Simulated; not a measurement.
# CH3AlBN: results and run times by method

CH3AlBN has 7 atoms, and is taken here as neutral and with spin multiplicity 1. A run at the CCSD(T)/def2-TZVPP level (177 basis functions) needed 29 s, on 2 threads of an Arm Neoverse V2. Every run below took under a minute.

Neighbour distances include: Al–N 1.82 Å, Al–C 2.28 Å, Al–B 2.01 Å, C–N 1.45 Å. Single points, computed with an electronic-structure code. Settings: def2-TZVPP (177 functions). Hardware for each run: 2 threads of an Arm Neoverse V2.

| Method | Energy (hartree) | Correlation energy (hartree) | HOMO–LUMO gap (eV) | Wall time | Notes |
| --- | --- | --- | --- | --- | --- |
| PBE-D4 | −361.59689 | – | – | 1.9 s |  |
| r²SCAN-D4 | −361.78588 | – | – | 3.9 s |  |
| B3LYP-D4 | −361.91665 | – | – | 2.6 s |  |
| PBE0-D4 | −361.62257 | – | 4.45 | 2.6 s |  |
| ωB97M-V | −361.81696 | – | – | 8.0 s |  |
| CCSD(T) | −361.18298 | −0.59286 | – | 29 s | 8 frozen orbitals |

With matching settings and hardware, r²SCAN-D4 took about 2.0 times as long as PBE-D4, ωB97M-V about 4.2 times and CCSD(T) about 15 times.

The CCSD(T) run was launched with `dft run in.yaml --threads 2 --pin off --events-out ev --progress --plain --max-ram 4352MiB`.

Each time is the wall time of a single run on a host shared with other jobs, which makes it rough. The program was a development build of December 2026, and later builds may differ in speed. Unless noted, its times include a search for a lower state from other starts. Results belong to these settings; their convergence is not shown here.
